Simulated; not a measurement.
# Timings for C3B: HF and r²SCAN

C3B (SMILES [C]=C1B=[C]1) has 4 atoms, and is taken here as neutral and with spin multiplicity 2. A run at the r²SCAN-D4/def2-SVP level (56 basis functions) took 3.3 s, on 1 thread of an Intel Xeon Platinum 8259CL (Cascade Lake).

Neighbour distances: C–C 1.28 to 1.51 Å, B–C 1.38 to 1.56 Å. Single points, run with an electronic-structure code. Settings: unrestricted. Hardware for each run: 1 thread of an Intel Xeon Platinum 8259CL (Cascade Lake).
- r²SCAN-D4 (def2-SVP, 56 functions; no search from other starts): 3.3 s; energy −138.60076 hartree
- HF (STO-3G, 20 functions): 1.1 s; energy −136.19702 hartree

No ratio is drawn from the two times, since the runs differ in settings. ⟨S²⟩ of the unrestricted determinant reaches 2.05, against 0.75 for a pure spin state.

The r²SCAN-D4/def2-SVP run was launched with `dft run input.yaml --threads 1 --pin off --max-ram 2610MiB --events-out events.jsonl --progress --plain --runs-dir runs`.

Each time is the wall time of a single run on a host shared with other jobs, which makes it rough. The times of the program are those of a development build of December 2026. Unless noted, its times include a search for a lower state from other starts. Results belong to these settings; their convergence is not shown here.
